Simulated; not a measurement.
# The cost of calculations on C5H6BF

C5H6BF (SMILES BC1=CCC=C1F) has 13 atoms, and is taken here as neutral and with spin multiplicity 1. A run at the CCSD(T)/def2-SVP level (128 basis functions) needed 32 s, on 2 threads of an Intel Xeon at 2.7 GHz. Every run below took under a minute.

Neighbour distances include: C–F 1.34 Å, C–C 1.36 to 1.50 Å, B–C 1.54 Å, C–H 1.10 to 1.12 Å. Single points, run with an electronic-structure code. Each run used 2 threads of an Intel Xeon at 2.7 GHz.
- MP2 (def2-TZVPP, 301 functions; 7 frozen orbitals): 19 s; energy −318.15556 hartree, correlation energy −1.13520 hartree
- CCSD(T) (def2-SVP, 128 functions; 7 frozen orbitals): 32 s; energy −317.66270 hartree, correlation energy −1.00394 hartree

No ratio is drawn from the two times, since the runs differ in settings.

Another geometry was used too. Neighbour distances include: C–F 1.34 Å, C–C 1.34 to 1.49 Å, B–C 1.54 Å, C–H 1.07 to 1.09 Å. Single point, run with an electronic-structure code. Settings: def2-SVP (128 functions); no search from other starts. r²SCAN-D4 took 2.1 s on 2 threads of an Intel Xeon at 2.7 GHz. Result: energy −318.35860 hartree, HOMO–LUMO gap 3.01 eV.

The CCSD(T)/def2-SVP run was launched with `dft run input.yaml --threads 2 --pin off --max-ram 5220MiB --events-out events.jsonl --progress --plain --runs-dir runs`.

Times are wall-clock times, each measured once on a shared host, where other jobs can slow it. The times of the program are those of a development build of December 2026. Unless noted, its times include a search for a lower state from other starts. The results hold for the settings shown, and need not be converged.
